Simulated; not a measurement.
# MgO2 at 2 levels of theory: results, times and hardware

The system is a crystal of composition MgO2. A relaxation of cell and atoms at the r²SCAN level (6 atoms, 4×4×6 k mesh) took 3.3 min, on 1 thread of an Arm Neoverse V1. Every run below took under five minutes.

Starting cell: 6 atoms, space group Pnnm, edges of 4.520, 4.657 and 3.042 Å, angles of 90°, 10.67 Å³ per atom. Relaxations of cell and atoms, run with an electronic-structure code. Further output: populations. Settings: a 4×4×6 k mesh; spin-polarised.
- PBE (plane waves to 420 eV with PAW): 2.0 min on 1 thread of an Arm Neoverse V2; relaxed volume 11.77 Å³/atom, no gap, net moment 4.00 μB
- r²SCAN (plane waves to 500 eV with PAW): 3.3 min on 1 thread of an Arm Neoverse V1; relaxed volume 12.08 Å³/atom, no gap, net moment 4.00 μB

No cost ratio is given, since the runs differ in hardware and settings.

The r²SCAN run was launched with `dft run input.yaml --threads 1 --pin off --max-ram 3072MiB --backend cpu --events-out ev --progress --plain --runs-dir out`.

Each time is the wall time of a single run on a shared host, where other jobs can slow it. The program was a development build of December 2026, and later builds may differ in speed. Some runs may not have reached the lowest state. Results belong to these settings; their convergence is not shown here.
